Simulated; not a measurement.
# ScW2 at 2 levels of theory: results, times and hardware

The system is a crystal of composition ScW2. A run at the r²SCAN level (6 atoms, 8×8×8 k mesh) needed 9.9 s, on 1 thread of an Intel Xeon 6975P-C (Granite Rapids).

Cell: 6 atoms, space group Fd-3m, edges of 5.403 Å, angles of 60°, 18.59 Å³ per atom. Single points with forces and stress, run with an electronic-structure code. Settings: an 8×8×8 k mesh; no spin polarisation. Each run used 1 thread of an Intel Xeon 6975P-C (Granite Rapids).

| Method | Basis | Gap (eV) | Pressure (GPa) | Wall time | Notes |
| --- | --- | --- | --- | --- | --- |
| PBE | PAW, 420 eV | none | 0.0 | 47 s | also bands on a path, DOS, Bader charges and populations |
| r²SCAN | PAW, 500 eV | none | −2.1 | 9.9 s |  |

No cost ratio is given, since the runs differ in settings.

The r²SCAN run was launched with `dft run input.yaml --threads 1 --pin off --max-ram 2560MiB --backend cpu --events-out ev --progress --plain --runs-dir out`.

Times are wall-clock times, each measured once on a shared host, where other jobs can slow it. The times of the program are those of a development build of December 2026. The results hold for the settings shown, and need not be converged.
